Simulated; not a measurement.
# GaSb3 at 2 levels of theory: results, times and hardware

The system is a crystal of composition GaSb3. A run at the r²SCAN level (4 atoms, 12×8×6 k mesh) needed 65 s, on 1 thread of an Arm Neoverse V2.

Cell: 4 atoms, space group Pmmm, edges of 3.142, 4.282 and 8.125 Å, angles of 90°, 27.32 Å³ per atom. Single points with forces and stress, run with an electronic-structure code. Settings: a 12×8×6 k mesh; no spin polarisation. Hardware for each run: 1 thread of an Arm Neoverse V2.
- PBE (plane waves to 420 eV with PAW; also bands on a path, DOS, Bader charges, populations and fields on a grid): 1.9 min; no gap, pressure 0.0 GPa, largest force 0.001 eV/Å
- r²SCAN (plane waves to 500 eV with PAW): 65 s; no gap, pressure −1.2 GPa, largest force 0.059 eV/Å

No ratio is drawn from the two times, since the runs differ in settings.

The r²SCAN run was launched with `dft run input.yaml --threads 1 --pin off --max-ram 2560MiB --backend cpu --events-out ev --progress --plain --runs-dir out`.

Times are wall-clock times, each measured once on a shared host, where other jobs can slow it. The program was a development build of December 2026, and later builds may differ in speed. The results hold for the settings shown, and need not be converged.
